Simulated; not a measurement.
GaH2S2Br at 12 levels of theory: results, times and hardware

GaH2S2Br (SMILES [SH][Ga]([SH])[Br]) has 6 atoms, and is taken here as neutral and with spin multiplicity 1. A run at the CCSD(T)/def2-TZVPP level (208 basis functions) needed 48 s, on 4 threads of an Intel Xeon Platinum 8581C (Emerald Rapids). Every run below took under a minute.

Neighbour distances: Ga–Br 2.28 Å, Ga–S 2.19 Å, S–H 1.34 Å. Single points, run with an electronic-structure code. Hardware for each run: 4 threads of an Intel Xeon Platinum 8581C (Emerald Rapids).

Method     Basis                       Energy (hartree)  Correlation energy (hartree)  HOMO–LUMO gap (eV)  Dipole (D)  Wall time  Notes
LDA        def2-TZVPP (208 functions)  −5287.43089       –                             4.31                –           0.70 s
BLYP-D4    def2-TZVPP (208 functions)  −5296.86475       –                             4.34                –           1.1 s
B97M-V     def2-TZVPP (208 functions)  −5295.72959       –                             5.11                –           3.4 s
r²SCAN-D4  def2-TZVPP (208 functions)  −5296.68917       –                             5.02                2.35        2.2 s      also forces
BHLYP-D4   def2-TZVPP (208 functions)  −5296.73804       –                             8.57                –           2.4 s
HSE06-D4   def2-TZVPP (208 functions)  −5295.93302       –                             5.82                –           2.6 s
PBE0-D4    def2-TZVPP (208 functions)  −5295.94380       –                             6.59                –           2.2 s
B2PLYP     def2-TZVPP (208 functions)  −5295.76262       –                             –                   –           3.0 s      28 frozen orbitals
MP2        def2-QZVPP (378 functions)  −5293.62051       −1.44113                      –                   –           13 s       28 frozen orbitals
RPA@PBE    def2-TZVPP (208 functions)  −5293.32730       −1.33116                      –                   –           2.2 s      28 frozen orbitals
CCSD(T)    def2-TZVPP (208 functions)  −5292.98251       −0.91421                      –                   –           48 s       28 frozen orbitals

At the same numerical settings on the same kind of machine, B2PLYP/def2-TZVPP took about 2.8 times as long as BLYP-D4/def2-TZVPP, RPA@PBE/def2-TZVPP about 2.1 times and CCSD(T)/def2-TZVPP about 45 times. No ratio to BLYP-D4/def2-TZVPP is drawn for r²SCAN-D4/def2-TZVPP or MP2/def2-QZVPP, since the runs differ in settings.

Another geometry was used too. Neighbour distances: Ga–Br 2.28 Å, Ga–S 2.18 to 2.19 Å, S–H 1.34 Å. Single points, computed with an electronic-structure code.

Method   Basis                       Energy (hartree)  Correlation energy (hartree)  HOMO–LUMO gap (eV)  Dipole (D)  Wall time  Hardware                                            Notes
PBE-D4   def2-TZVPP (208 functions)  −5295.75006       –                             4.42                1.20        3.4 s      2 threads, AMD EPYC 7R13 (Zen 3)                    also forces
MP2      def2-QZVPP (378 functions)  −5293.62129       −1.44122                      –                   –           5.5 s      1 × NVIDIA H100 + 2 threads, AMD EPYC 7R13 (Zen 3)  28 frozen orbitals
CCSD(T)  def2-TZVPP (208 functions)  −5292.98325       −0.91421                      –                   –           3.1 s      1 × NVIDIA H100 + 2 threads, AMD EPYC 7R13 (Zen 3)  28 frozen orbitals

No ratio to PBE-D4/def2-TZVPP is drawn for MP2/def2-QZVPP or CCSD(T)/def2-TZVPP, since the runs differ in hardware and settings.

Neighbour distances at the start: Ga–Br 2.31 Å, Ga–S 2.23 to 2.25 Å, S–H 1.33 Å. Geometry optimisation, computed with an electronic-structure code. Settings: def2-TZVP (182 functions). PBE0-D4 took 15 s on one NVIDIA H100 GPU and 2 threads of an AMD EPYC 7R13 (Zen 3). Result: energy −5295.94334 hartree, dipole 1.23 D.

The CCSD(T)/def2-TZVPP (CPU) run was launched with:
    dft run in.yaml --threads 4 --pin off --events-out ev --progress --plain --max-ram 10444MiB

Times are wall-clock times, each measured once on a host shared with other jobs, which makes it rough. Other jobs may have used the GPU too. The program was a development build of December 2026, and later builds may differ in speed. Unless noted, its times include a search for a lower state from other starts. Results belong to these settings; their convergence is not shown here.
